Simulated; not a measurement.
How long does r²SCAN take for Ge2H4O?

Ge2H4O has 7 atoms, and is taken here as neutral and with spin multiplicity 1. A run at the r²SCAN-D4/def2-SVP level (98 basis functions) needed 2.5 s, on 1 thread of an Intel Xeon at 2.7 GHz. Every run below took under ten seconds.

Neighbour distances: Ge–O 1.74 Å, Ge–H 1.62 to 1.77 Å, O–H 0.96 Å. No bond of normal length joins GeHO and GeH3, which come within 2.05 Å. Single points, run with an electronic-structure code. Hardware for each run: 1 thread of an Intel Xeon at 2.7 GHz.

Method     Basis                    Energy (hartree)  HOMO–LUMO gap (eV)  Wall time  Notes
r²SCAN-D4  def2-SVP (98 functions)  −4230.97694       3.07                2.5 s      no search from other starts
HF         STO-3G (45 functions)    −4179.53263       –                   0.47 s

No cost ratio is given, since the runs differ in settings.

The r²SCAN-D4/def2-SVP run was launched with:
    dft run input.yaml --threads 1 --pin off --max-ram 2610MiB --events-out events.jsonl --progress --plain --runs-dir runs

Each time is the wall time of a single run on a shared host, where other jobs can slow it. The times of the program are those of a development build of December 2026. Unless noted, its times include a search for a lower state from other starts. Results belong to these settings; their convergence is not shown here.
